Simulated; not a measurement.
# How long does HSE06 take for Li63ZrO32?

The system is a supercell of composition Li63ZrO32. A run at the HSE06 level (96 atoms, 1×1×1 shifted k mesh) needed 24 s, on one NVIDIA GB200 GPU and 8 threads of an Arm Neoverse V2.

Cell: 96 atoms, edges of 9.160 Å, angles of 90°, 8.01 Å³ per atom. Single point with forces, populations and analysis of states, computed with an electronic-structure code. Settings: plane waves to 420 eV with PAW; a 1×1×1 shifted k mesh; spin-polarised; symmetry off; total moment held. HSE06 took 24 s on one NVIDIA GB200 GPU and 8 threads of an Arm Neoverse V2. Result: gap 1.95 eV, largest force 0.265 eV/Å, net moment 1.00 μB.

Starting cell: 96 atoms, edges of 9.160 Å, angles of 90°, 8.01 Å³ per atom. Its atoms' positions may differ from those above. Relaxation of the atoms, computed with an electronic-structure code. Further output: populations. Settings: plane waves to 420 eV with PAW; a 1×1×1 shifted k mesh; spin-polarised; symmetry off. PBEsol took 16 s on one NVIDIA GB200 GPU and 8 threads of an Arm Neoverse V2. Result: gap 0.82 eV, net moment 3.00 μB.

The HSE06 run was launched with `dft run in.yaml --threads 8 --pin off --max-ram 118750MiB --runs-dir r --events-out ev --progress --plain --backend cuda --devices 0, --max-vram 170GiB`.

Times are wall-clock times, each measured once on a host shared with other jobs, which makes it rough. Other jobs may have used the GPU too. The program was a development build of December 2026, and later builds may differ in speed. With spin, its times can include a search for a lower state. Gaps lie between the cell's highest filled and lowest empty level on the k mesh. The results hold for the settings shown, and need not be converged.
